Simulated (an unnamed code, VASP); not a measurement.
# How long does r²SCAN take for Cs2Pd3Se4?

The system is a crystal of composition Cs2Pd3Se4. A relaxation of cell and atoms at the r²SCAN+rVV10 level (9 atoms, 4×4×4 k mesh) finished in 3.4 min in the unnamed code, on 4 threads of an Arm Neoverse V1.

Starting cell: 9 atoms, space group Fmmm, edges of 6.404, 6.404 and 7.806 Å, angles of 102.1°, 102.1° and 119.2°, 28.25 Å³ per atom. Relaxation of cell and atoms, computed with the unnamed code. Settings: plane waves to 500 eV with PAW; a 4×4×4 k mesh; no spin polarisation. r²SCAN+rVV10 took 3.4 min on 4 threads of an Arm Neoverse V1. Result: relaxed volume 28.23 Å³/atom, gap 1.26 eV.

The cell is the same as at the start above. Single point with forces and stress, computed with VASP 6.6.1. Settings: plane waves to 500 eV with PAW (Cs_sv, Pd, Se); a 4×4×4 k mesh; no spin polarisation; PBEsol with 1 MPI rank on an Intel Xeon Platinum 8375C (Ice Lake). Result: gap 1.05 eV, pressure 0.1 GPa, largest force 0.021 eV/Å.

The r²SCAN+rVV10 run was launched with `dft run input.yaml --threads 4 --pin off --max-ram 4608MiB --backend cpu --events-out ev --progress --plain --runs-dir out`.

Times are wall-clock times, each measured once on a host shared with other jobs, which makes it rough. The times of the unnamed code are those of a development build of December 2026. Gaps are read on the k mesh, which can miss the band edges. The results hold for the settings shown, and need not be converged.
